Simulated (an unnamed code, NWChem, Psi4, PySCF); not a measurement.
# Timings for AlNH3Cl: PBE, CCSD(T) and more

AlNH3Cl has 6 atoms, and is taken here as neutral and with spin multiplicity 1. A run at the CCSD(T)/def2-TZVPP level (157 basis functions) finished in 12 s in the unnamed code, on 2 threads of an Arm Neoverse V2.

Neighbour distances: Al–Cl 2.22 Å, Al–N 2.26 Å, N–H 1.02 Å. The geometry need not be a minimum. Single points, computed with the unnamed code. Hardware for each run: 2 threads of an Arm Neoverse V2.

| Method | Basis | Energy (hartree) | Correlation energy (hartree) | HOMO–LUMO gap (eV) | Wall time | Notes |
| --- | --- | --- | --- | --- | --- | --- |
| BLYP-D4 | def2-TZVPP (157 functions) | −759.29625 | – | – | 1.2 s |  |
| PBE-D4 | def2-TZVPP (157 functions) | −758.91447 | – | – | 1.2 s |  |
| B97M-V | def2-TZVPP (157 functions) | −759.11550 | – | – | 4.9 s |  |
| r²SCAN-D4 | def2-TZVPP (157 functions) | −759.21111 | – | – | 2.5 s |  |
| HF | STO-3G (26 functions) | −749.13420 | – | – | 0.10 s |  |
| B3LYP-D4 | def2-TZVPP (157 functions) | −759.35315 | – | – | 1.6 s |  |
| PBE0-D4 | def2-TZVPP (157 functions) | −758.97618 | – | 4.52 | 1.5 s |  |
| ωB97M-V | def2-TZVPP (157 functions) | −759.24247 | – | – | 5.0 s |  |
| B2PLYP | def2-TZVPP (157 functions) | −759.01340 | – | – | 2.6 s | 11 frozen orbitals |
| MP2 | def2-QZVPP (287 functions) | −758.27912 | −0.52542 | – | 7.0 s | 11 frozen orbitals |
| RPA@PBE | def2-TZVPP (157 functions) | −758.51173 | −0.81272 | – | 2.2 s | 11 frozen orbitals |
| CCSD(T) | def2-TZVPP (157 functions) | −758.27244 | −0.54076 | – | 12 s | 11 frozen orbitals |

On like hardware and at like settings, B2PLYP/def2-TZVPP took about 2.1 times as long as PBE-D4/def2-TZVPP, RPA@PBE/def2-TZVPP about 1.8 times and CCSD(T)/def2-TZVPP about 9.6 times. No ratio to PBE-D4/def2-TZVPP is drawn for MP2/def2-QZVPP, since the runs differ in settings.

Another geometry was used too. Neighbour distances: Al–Cl 2.10 Å, Al–N 1.76 Å, Al–H 1.57 Å, N–H 1.01 Å. Single points, run with Psi4 1.11.

| Method | Basis | Energy (hartree) | Correlation energy (hartree) | HOMO–LUMO gap (eV) | Dipole (D) | Notes |
| --- | --- | --- | --- | --- | --- | --- |
| PBE | 6-311+G** (100 functions) | −758.92642 | – | 5.17 | 2.34 | also forces |
| r²SCAN | 6-311+G** (100 functions) | −759.23485 | – | 5.82 | 2.38 |  |
| ωB97M-V | 6-311+G** (100 functions) | −759.26262 | – | 10.80 | 2.34 |  |
| B2PLYP | 6-311+G** (100 functions) | −759.00583 | – | – | – | 11 frozen orbitals; density fitting for correlation |
| MP2 | 6-31++G** (83 functions) | −759.69950 | −0.36802 | – | – | 11 frozen orbitals; unrestricted; DKH2; Cholesky decomposition; density fitting for correlation; Cartesian functions |
| CCSD(T) | 6-311+G** (100 functions) | −758.18498 | −0.42734 | – | – | 11 frozen orbitals |

No ratio to PBE/6-311+G** is drawn for the higher levels, since the runs differ in hardware or settings.

The geometry is the same as just above. Single points, run with NWChem 7.3.0.

| Method | Basis | Energy (hartree) | Correlation energy (hartree) | Dipole (D) | Notes |
| --- | --- | --- | --- | --- | --- |
| PBE-D3(0) | STO-3G (26 functions) | −750.19815 | – | 3.39 |  |
| r²SCAN-D3(BJ) | STO-3G (26 functions) | −750.56848 | – | – |  |
| PBE0 | 6-311+G** (100 functions) | −758.99165 | – | 2.37 | also forces |
| MP2 | 3-21G (41 functions) | −754.06896 | −0.18505 | – | 11 frozen orbitals |

No ratio to PBE-D3(0)/STO-3G is drawn for r²SCAN-D3(BJ)/STO-3G, PBE0/6-311+G** or MP2/3-21G, since the runs differ in hardware or settings.

The geometry is the same as just above. Single points, computed with PySCF 2.14.0.

| Method | Basis | Energy (hartree) | Correlation energy (hartree) | HOMO–LUMO gap (eV) | Dipole (D) | Notes |
| --- | --- | --- | --- | --- | --- | --- |
| PBE | def2-SVP (65 functions) | −758.62150 | – | 5.22 | 2.39 | also forces |
| r²SCAN | pcseg-2 (140 functions) | −759.26155 | – | 5.86 | 2.34 | also forces |
| HF | def2-SVP (65 functions) | −757.46170 | – | 13.75 | 2.35 | also forces |
| PBE0 | def2-SVP (65 functions) | −758.69230 | – | 7.40 | 2.39 | also forces |
| CCSD | LANL08 (60 functions) | −73.22031 | −0.29865 | – | – | 1 frozen orbital; core potential |

The CCSD(T)/def2-TZVPP run was launched with `dft run in.yaml --threads 2 --pin off --events-out ev --progress --plain --max-ram 4352MiB`.

Times are wall-clock times, each measured once on a shared host, where other jobs can slow it. The unnamed code was a development build of December 2026, and later builds may differ in speed. Unless noted, its times include a search for a lower state from other starts. The results hold for the settings shown, and need not be converged.
